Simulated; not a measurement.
# How long does r²SCAN take for Sr4WAl6O16?

The system is a periodic cell of composition Sr4WAl6O16. A run at the r²SCAN level (27 atoms, 4×4×4 k mesh) took 66 s, on 1 thread of an Intel Xeon Platinum 8488C (Sapphire Rapids).

Cell: 27 atoms, space group I-43m, edges of 8.158 Å, angles of 109.5°, 15.48 Å³ per atom. Single points with forces, stress, populations and field gradients, run with an electronic-structure code. Settings: a 4×4×4 k mesh. Each run used 1 thread of an Intel Xeon Platinum 8488C (Sapphire Rapids).
- PBE+SOC (plane waves to 420 eV with fully relativistic PAW; noncollinear spin): 6.1 min; gap 3.76 eV, pressure 5.6 GPa, largest force 0.055 eV/Å
- r²SCAN (plane waves to 500 eV with PAW; no spin polarisation; also fields on a grid): 66 s; gap 4.21 eV, pressure 2.3 GPa, largest force 0.546 eV/Å

No ratio is drawn from the two times, since the runs differ in settings.

The r²SCAN run was launched with `dft run input.yaml --threads 1 --pin off --max-ram 3072MiB --backend cpu --events-out ev --progress --plain --runs-dir out`.

Each time is the wall time of a single run on a host shared with other jobs, which makes it rough. The program was a development build of December 2026, and later builds may differ in speed. With spin, its times can include a search for a lower state. Gaps are read on the k mesh, which can miss the band edges. The results hold for the settings shown, and need not be converged.
